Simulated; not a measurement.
How long does CCSD(T) take for CH3F3SeSi?

CH3F3SeSi (SMILES F[Si](F)(F)C[SeH]) has 9 atoms, and is taken here as neutral and with spin multiplicity 1. A run at the CCSD(T)/def2-SVP level (121 basis functions) needed 32 s, on 2 threads of an Arm Neoverse V2. Every run below took under a minute.

Neighbour distances include: C–Se 1.96 Å, Si–F 1.60 Å, Si–C 1.84 Å, Se–H 1.47 Å. Single points, run with an electronic-structure code. Each run used 2 threads of an Arm Neoverse V2.

Method   Basis                       Energy (hartree)  Correlation energy (hartree)  Wall time  Notes
MP2      def2-TZVPP (256 functions)  −3028.40474       −1.30730                      10 s       18 frozen orbitals
CCSD(T)  def2-SVP (121 functions)    −3027.31514       −1.06803                      32 s       18 frozen orbitals

No ratio is drawn from the two times, since the runs differ in settings.

Another geometry was used too. Neighbour distances include: C–Se 1.98 Å, Si–F 1.58 to 1.59 Å, Si–C 1.88 Å, Se–H 1.45 Å. Single point, run with an electronic-structure code. Settings: def2-SVP (121 functions); no search from other starts. r²SCAN-D4 took 2.8 s on 2 threads of an Arm Neoverse V2. Result: energy −3029.85376 hartree, HOMO–LUMO gap 4.89 eV.

The CCSD(T)/def2-SVP run was launched with:
    dft run input.yaml --threads 2 --pin off --max-ram 5220MiB --events-out events.jsonl --progress --plain --runs-dir runs

Each time is the wall time of a single run on a host shared with other jobs, which makes it rough. The program was a development build of December 2026, and later builds may differ in speed. Unless noted, its times include a search for a lower state from other starts. Results belong to these settings; their convergence is not shown here.
